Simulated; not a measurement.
# How long does MP2 take for PdP2HBrF6?

PdP2HBrF6 has 11 atoms, and is taken here as neutral and with spin multiplicity 3, which need not be its ground state. A run at the MP2/def2-SVP level (188 basis functions) took 22 s, on 4 threads of an Arm Neoverse N1, building on an earlier run. Every run below took under five minutes.

Neighbour distances: Pd–Br 2.52 Å, Pd–P 2.30 Å, P–F 1.57 to 1.58 Å, Pd–H 1.64 Å. Single points, run with an electronic-structure code. Settings: unrestricted; no search from other starts. Hardware for each run: 4 threads of an Arm Neoverse N1.

| Method | Basis | Energy (hartree) | Correlation energy (hartree) | Wall time | Notes |
| --- | --- | --- | --- | --- | --- |
| PBE-D4 | def2-TZVP (354 functions) | −3983.77200 | – | 21 s | core potential; started from an earlier run |
| r²SCAN-D4 | def2-TZVP (354 functions) | −3984.74401 | – | 46 s | core potential; started from an earlier run |
| HF | STO-3G (94 functions) | −8696.67459 | – | 17 s |  |
| PBE0-D4 | def2-TZVP (354 functions) | −3983.85589 | – | 83 s | core potential; started from an earlier run |
| ωB97X-V | def2-TZVP (354 functions) | −3984.38829 | – | 1.9 min | core potential; started from an earlier run |
| PBE-QIDH | def2-TZVP (354 functions) | −3983.16424 | – | 1.9 min | 25 frozen orbitals; core potential; started from an earlier run |
| MP2 | def2-SVP (188 functions) | −3979.21477 | −1.98109 | 22 s | 25 frozen orbitals; core potential; started from an earlier run |

No ratio to PBE-D4/def2-TZVP is drawn for the higher levels, because of different settings or a start from an earlier run.

The MP2/def2-SVP run was launched with `dft run in.yaml --threads 4 --pin off --events-out ev --progress --plain --max-ram 8704MiB`.

Times are wall-clock times, each measured once on a host shared with other jobs, which makes it rough. The program was a development build of December 2026, and later builds may differ in speed. Results belong to these settings; their convergence is not shown here.
